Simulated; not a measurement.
What BLYP and PBE-QIDH cost for C2H3BClF

C2H3BClF has 8 atoms, and is taken here with a charge of +1 and with spin multiplicity 2. A run at the PBE-QIDH/STO-3G level (32 basis functions) finished in 0.70 s, on 2 threads of an Arm Neoverse V2. Every run below took under a minute.

Neighbour distances include: C–Cl 1.71 Å, C–F 1.31 Å, C–C 1.34 Å, B–C 1.52 Å. Single points, run with an electronic-structure code. Settings: unrestricted. Each one ran with 2 threads of an Arm Neoverse V2.

Method    Basis                      Energy (hartree)  Wall time  Notes
BLYP      6-31++G** (112 functions)  −662.42836        15 s
PBE-QIDH  STO-3G (32 functions)      −654.21045        0.70 s     9 frozen orbitals

No cost ratio is given, since the runs differ in settings.

The PBE-QIDH/STO-3G run was launched with:
    dft run in.yaml --threads 2 --pin off --events-out ev --progress --plain --max-ram 4352MiB

Times are wall-clock times, each measured once on a host shared with other jobs, which makes it rough. The program was a development build of December 2026, and later builds may differ in speed. Unless noted, its times include a search for a lower state from other starts. Results belong to these settings; their convergence is not shown here.
